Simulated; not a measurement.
# What r²SCAN and CCSD(T) cost for InSiH4Se

InSiH4Se (SMILES [SiH3][In][SeH]) has 7 atoms, and is taken here as neutral and with spin multiplicity 2. A run at the CCSD(T)/def2-SVP level (96 basis functions) needed 35 s, on 2 threads of an AMD EPYC 7R43 (Zen 3).

Neighbour distances: In–Se 2.57 Å, In–Si 2.66 Å, Se–H 1.47 Å, Si–H 1.50 Å. Single points, computed with an electronic-structure code. Settings: unrestricted; core potential. Each one ran with 2 threads of an AMD EPYC 7R43 (Zen 3).

| Method | Basis | Energy (hartree) | Correlation energy (hartree) | Wall time | Notes |
| --- | --- | --- | --- | --- | --- |
| MP2 | def2-TZVPP (196 functions) | −2881.02149 | −0.66567 | 11 s | 18 frozen orbitals |
| CCSD(T) | def2-SVP (96 functions) | −2880.40824 | −0.45902 | 35 s | 18 frozen orbitals |

No cost ratio is given, since the runs differ in settings.

Another geometry was used too. Neighbour distances: In–Se 2.72 Å, In–Si 2.98 Å, Se–H 1.42 Å, Si–H 1.46 to 1.47 Å. Single point, run with an electronic-structure code. Settings: def2-SVP (96 functions); unrestricted; no search from other starts; core potential. r²SCAN-D4 took 4.5 s on 2 threads of an AMD EPYC 7R43 (Zen 3). Result: energy −2883.23745 hartree.

The CCSD(T)/def2-SVP run was launched with `dft run input.yaml --threads 2 --pin off --max-ram 4350MiB --events-out events.jsonl --progress --plain --runs-dir runs`.

Each time is the wall time of a single run on a shared host, where other jobs can slow it. The times of the program are those of a development build of December 2026. Unless noted, its times include a search for a lower state from other starts. The results hold for the settings shown, and need not be converged.
